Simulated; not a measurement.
# What r²SCAN and CCSD(T) cost for C2H7BrOSi

C2H7BrOSi (SMILES CCO[SiH2]Br) has 12 atoms, and is taken here as neutral and with spin multiplicity 1. A run at the CCSD(T)/def2-SVP level (127 basis functions) finished in 28 s, on 2 threads of an Arm Neoverse V1.

Neighbour distances include: Si–Br 2.25 Å, Si–O 1.65 Å, C–O 1.42 Å, C–C 1.52 Å. Single points, run with an electronic-structure code. Hardware for each run: 2 threads of an Arm Neoverse V1.
- MP2 (def2-TZVPP, 281 functions; 17 frozen orbitals): 11 s; energy −3017.17408 hartree, correlation energy −0.98261 hartree
- CCSD(T) (def2-SVP, 127 functions; 17 frozen orbitals): 28 s; energy −3016.45460 hartree, correlation energy −0.86741 hartree

No cost ratio is given, since the runs differ in settings.

Another geometry was used too. Neighbour distances include: Si–Br 2.21 Å, Si–O 1.60 Å, C–O 1.40 Å, C–C 1.52 Å. Single point, run with an electronic-structure code. Settings: def2-SVP (127 functions); no search from other starts. r²SCAN-D4 took 2.5 s on 2 threads of an Arm Neoverse V1. Result: energy −3018.72959 hartree.

The CCSD(T)/def2-SVP run was launched with `dft run input.yaml --threads 2 --pin off --max-ram 4350MiB --events-out events.jsonl --progress --plain --runs-dir runs`.

Times are wall-clock times, each measured once on a shared host, where other jobs can slow it. The program was a development build of December 2026, and later builds may differ in speed. Unless noted, its times include a search for a lower state from other starts. The results hold for the settings shown, and need not be converged.
